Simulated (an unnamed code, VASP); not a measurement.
# Timings for Ga16HO24: PBE, HSE06 and more

The system is a supercell of composition Ga16HO24 with a charge of +1 per cell. A run at the HSE06 level (41 atoms, 1×1×1 shifted k mesh) finished in 56 s in the unnamed code, on 8 threads of an Arm Neoverse V2.

Cell: 41 atoms, edges of 5.399, 10.798 and 10.798 Å, angles of 55.9°, 9.82 Å³ per atom. Single points with forces, run with the unnamed code. Settings: no spin polarisation. Each run used 8 threads of an Arm Neoverse V2.

| Method | Basis | k mesh | Gap (eV) | Largest force (eV/Å) | Wall time |
| --- | --- | --- | --- | --- | --- |
| LDA | PAW (an earlier set), 420 eV | 1×1×1 shifted | 3.49 | 0.362 | 4.9 s |
| PBE | PAW (an earlier set), 420 eV | 2×2×2 shifted | 3.57 | 0.021 | 12 s |
| r²SCAN | PAW (an earlier set), 500 eV | 1×1×1 shifted | 4.21 | 0.414 | 8.7 s |
| HSE06 | PAW (an earlier set), 420 eV | 1×1×1 shifted | 5.36 | 0.561 | 56 s |

No ratio to PBE is drawn for r²SCAN or HSE06, since the runs differ in settings. The gap is 1.87 eV wider with HSE06 than with LDA. At one k point in this cell, the results of HSE06 may be off.

Cell: 41 atoms, edges of 5.399, 10.798 and 10.798 Å, angles of 55.9°, 9.82 Å³ per atom. Its atoms' positions may differ from those above. Single points with forces and stress, computed with VASP 6.6.1. Settings: plane waves to 520 eV with PAW (Ga_d, H, O); a 1×1×1 k mesh; no spin polarisation.

| Method | Largest force (eV/Å) | Hardware | Notes |
| --- | --- | --- | --- |
| PBE | 0.098 | 1 MPI rank, Intel Xeon Platinum 8488C (Sapphire Rapids) | also fields on a grid |
| PBE0 | 0.392 | 1 × NVIDIA H100 + 1 MPI rank, AMD EPYC 7R13 (Zen 3) | PRECFOCK = Fast |

The HSE06 run was launched with `dft run input.yaml --threads 8 --pin off --max-ram 19783MiB --backend cpu --events-out ev --progress --plain --runs-dir out`.

Each time is the wall time of a single run on a host shared with other jobs, which makes it rough. The times of the unnamed code are those of a development build of December 2026. Gaps lie between the cell's highest filled and lowest empty level on the k mesh. The 1×1×1 and 2×2×2 meshes are coarse, and a denser one would cost more. The results hold for the settings shown, and need not be converged.
